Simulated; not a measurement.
# C6H8Si: results and run times by method

C6H8Si (SMILES [SiH3]c1ccccc1) has 15 atoms, and is taken here as neutral and with spin multiplicity 1. A run at the CCSD(T)/def2-SVP level (142 basis functions) finished in 25 s, on 4 threads of an Arm Neoverse V2. Every run below took under five minutes.

Neighbour distances: Si–C 1.87 Å, C–C 1.39 to 1.40 Å, Si–H 1.49 Å, C–H 1.08 to 1.09 Å. Single points, run with an electronic-structure code. Each run used 4 threads of an Arm Neoverse V2.

| Method | Basis | Energy (hartree) | Correlation energy (hartree) | HOMO–LUMO gap (eV) | Dipole (D) | Wall time | Notes |
| --- | --- | --- | --- | --- | --- | --- | --- |
| LDA | def2-TZVPP (340 functions) | −519.69588 | – | 4.81 | – | 2.7 s |  |
| BLYP-D4 | def2-TZVPP (340 functions) | −522.95250 | – | 4.83 | – | 4.5 s |  |
| B97M-V | def2-TZVPP (340 functions) | −522.97360 | – | 5.20 | – | 19 s |  |
| r²SCAN-D4 | def2-TZVPP (340 functions) | −522.86862 | – | 5.20 | 1.02 | 11 s | also forces |
| CAM-B3LYP-D4 | def2-TZVPP (340 functions) | −522.91438 | – | 8.98 | – | 8.0 s |  |
| HSE06-D4 | def2-TZVPP (340 functions) | −522.61473 | – | 5.94 | – | 8.0 s |  |
| PBE0-D4 | def2-TZVPP (340 functions) | −522.63595 | – | 6.71 | – | 7.0 s |  |
| B2PLYP | def2-TZVPP (340 functions) | −522.69997 | – | – | – | 15 s | 11 frozen orbitals |
| MP2 | def2-TZVPP (340 functions) | −521.96406 | −1.07215 | – | – | 11 s | 11 frozen orbitals |
| RPA@PBE | def2-TZVPP (340 functions) | −522.58565 | −1.76086 | – | – | 13 s | 11 frozen orbitals |
| CCSD(T) | def2-SVP (142 functions) | −521.51590 | −0.97684 | – | – | 25 s | 11 frozen orbitals |

On like hardware and at like settings, B2PLYP/def2-TZVPP took about 5.5 times as long as LDA/def2-TZVPP, MP2/def2-TZVPP about 4.1 times and RPA@PBE/def2-TZVPP about 4.8 times. No ratio to LDA/def2-TZVPP is drawn for r²SCAN-D4/def2-TZVPP or CCSD(T)/def2-SVP, since the runs differ in settings.

Neighbour distances at the start: Si–C 1.89 Å, C–C 1.40 to 1.41 Å, Si–H 1.50 to 1.51 Å, C–H 1.10 Å. Geometry optimisations, computed with an electronic-structure code. Each one ran with 4 threads of an Intel Xeon at 2.1 GHz (Emerald Rapids).

| Method | Basis | Energy (hartree) | Dipole (D) | Wall time |
| --- | --- | --- | --- | --- |
| PBE-D4 | def2-SVP (142 functions) | −522.23183 | 0.94 | 20 s |
| r²SCAN-D4 | def2-TZVP (271 functions) | −522.86572 | 1.03 | 64 s |
| B3LYP-D4 | def2-TZVP (271 functions) | −523.08421 | 0.97 | 73 s |

No ratio to PBE-D4/def2-SVP is drawn for r²SCAN-D4/def2-TZVP or B3LYP-D4/def2-TZVP, since the runs differ in settings.

The CCSD(T)/def2-SVP run was launched with `dft run in.yaml --threads 4 --pin off --events-out ev --progress --plain --max-ram 11315MiB`.

Each time is the wall time of a single run on a shared host, where other jobs can slow it. The times of the program are those of a development build of December 2026. Unless noted, its times include a search for a lower state from other starts. The results hold for the settings shown, and need not be converged.
